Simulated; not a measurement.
# How long does ωB97M-V take for TiSiH6O4?

TiSiH6O4 has 12 atoms, and is taken here as neutral and with spin multiplicity 3, which need not be its ground state. A run at the ωB97M-V/cc-pVTZ level (306 basis functions) needed 6.0 min, on 4 threads of an Arm Neoverse V2.

Neighbour distances include: Ti–Si 3.09 Å, Ti–O 1.73 to 1.76 Å, Si–O 1.60 Å, Si–H 1.47 to 1.48 Å. Single point, run with an electronic-structure code. Settings: def2-SVP (135 functions); unrestricted; no search from other starts. r²SCAN-D4 took 15 s on 2 threads of an Arm Neoverse V1. Result: energy −1442.86915 hartree.

Another geometry was used too. Neighbour distances include: Ti–Si 3.29 Å, Ti–O 1.72 to 1.73 Å, Si–O 1.57 Å, Si–H 1.43 Å. The geometry need not be a minimum. Single point, computed with an electronic-structure code. Settings: cc-pVTZ (306 functions); unrestricted; no search from other starts. ωB97M-V took 6.0 min on 4 threads of an Arm Neoverse V2. Result: energy −1443.42553 hartree.

The ωB97M-V/cc-pVTZ run was launched with `dft run in.yaml --threads 4 --pin off --events-out ev --progress --plain --max-ram 11315MiB`.

Times are wall-clock times, each measured once on a host shared with other jobs, which makes it rough. The times of the program are those of a development build of December 2026. The results hold for the settings shown, and need not be converged.
